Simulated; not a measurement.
# Timings for C6H9FO3Ti: BLYP, CCSD(T) and more

C6H9FO3Ti (SMILES C[O][Ti]1234([OH])([OH])[CH]5[CH]1[CH]2[C]3(F)[CH]54) has 20 atoms, and is taken here as neutral and with spin multiplicity 1. A run at the CCSD(T)/def2-TZVPP level (500 basis functions) needed 97 s, on one NVIDIA H100 GPU and 4 threads of an AMD EPYC 7R13 (Zen 3). Every run below took under five minutes.

Neighbour distances include: Ti–O 1.78 to 1.84 Å, Ti–C 2.36 to 2.43 Å, C–F 1.33 Å, C–O 1.39 Å. Single points, computed with an electronic-structure code. Hardware for each run: one NVIDIA H100 GPU and 4 threads of an AMD EPYC 7R13 (Zen 3).

| Method | Basis | Energy (hartree) | Correlation energy (hartree) | HOMO–LUMO gap (eV) | Dipole (D) | Wall time | Notes |
| --- | --- | --- | --- | --- | --- | --- | --- |
| BLYP-D4 | def2-TZVPP (500 functions) | −1409.36709 | – | 3.56 | – | 3.3 s |  |
| revPBE-D4 | def2-TZVPP (500 functions) | −1409.22763 | – | 3.66 | – | 3.9 s |  |
| B97M-V | def2-TZVPP (500 functions) | −1409.14054 | – | 4.00 | – | 5.5 s |  |
| r²SCAN-D4 | def2-TZVPP (500 functions) | −1409.14380 | – | 3.96 | 1.74 | 4.8 s | also forces |
| HSE06-D4 | def2-TZVPP (500 functions) | −1408.59651 | – | 5.04 | – | 4.5 s |  |
| PBE0-D4 | def2-TZVPP (500 functions) | −1408.63316 | – | 5.82 | – | 4.1 s |  |
| r²SCAN0-D4 | def2-TZVPP (500 functions) | −1409.02337 | – | 6.03 | – | 3.8 s |  |
| PBE-QIDH | def2-TZVPP (500 functions) | −1408.42789 | – | – | – | 4.0 s | 15 frozen orbitals |
| MP2 | def2-QZVPP (933 functions) | −1407.85994 | −2.58505 | – | – | 8.5 s | 15 frozen orbitals |
| RPA@PBE | def2-TZVPP (500 functions) | −1408.76084 | −3.70092 | – | – | 9.5 s | 15 frozen orbitals |
| CCSD(T) | def2-TZVPP (500 functions) | −1407.77132 | −2.53518 | – | – | 97 s | 15 frozen orbitals |

No ratio to BLYP-D4/def2-TZVPP is drawn for the higher levels, because of different settings or a GPU on a shared host.

The CCSD(T)/def2-TZVPP run was launched with `dft run in.yaml --threads 4 --pin off --events-out ev --progress --plain --max-ram 46080MiB --backend cuda --devices 0, --max-vram 37GiB`.

Each time is the wall time of a single run on a host shared with other jobs, which makes it rough. Other jobs may have used the GPU too. The times of the program are those of a development build of December 2026. Unless noted, its times include a search for a lower state from other starts. The results hold for the settings shown, and need not be converged.
